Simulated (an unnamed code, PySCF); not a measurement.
# The cost of calculations on C6H11F

C6H11F (SMILES CCC1CCC1F) has 18 atoms, and is taken here as neutral and with spin multiplicity 1.

Neighbour distances: C–F 1.37 Å, C–C 1.52 to 1.54 Å, C–H 1.09 Å. Single points, computed with the unnamed code. Each run used 4 threads of an Arm Neoverse V1.
- r²SCAN-D4 (def2-SVP, 153 functions; no search from other starts): 2.0 s; energy −334.63906 hartree
- HF (STO-3G, 46 functions): 0.22 s; energy −328.88826 hartree

No cost ratio is given, since the runs differ in settings.

Neighbour distances: C–F 1.37 Å, C–C 1.52 to 1.54 Å, C–H 1.09 Å. NMR calculation, computed with PySCF 2.14.0 (with in-house routines). Settings: pcSseg-1 (174 functions); density fitting; WP04. Result: mean C shielding 134.2 ppm, mean H shielding 30.04 ppm, HOMO–LUMO gap 9.25 eV.

The r²SCAN-D4/def2-SVP run was launched with `dft run input.yaml --threads 4 --pin off --max-ram 7830MiB --events-out events.jsonl --progress --plain --runs-dir runs`.

Each time is the wall time of a single run on a shared host, where other jobs can slow it. The times of the unnamed code are those of a development build of December 2026. Unless noted, its times include a search for a lower state from other starts. Results belong to these settings; their convergence is not shown here.
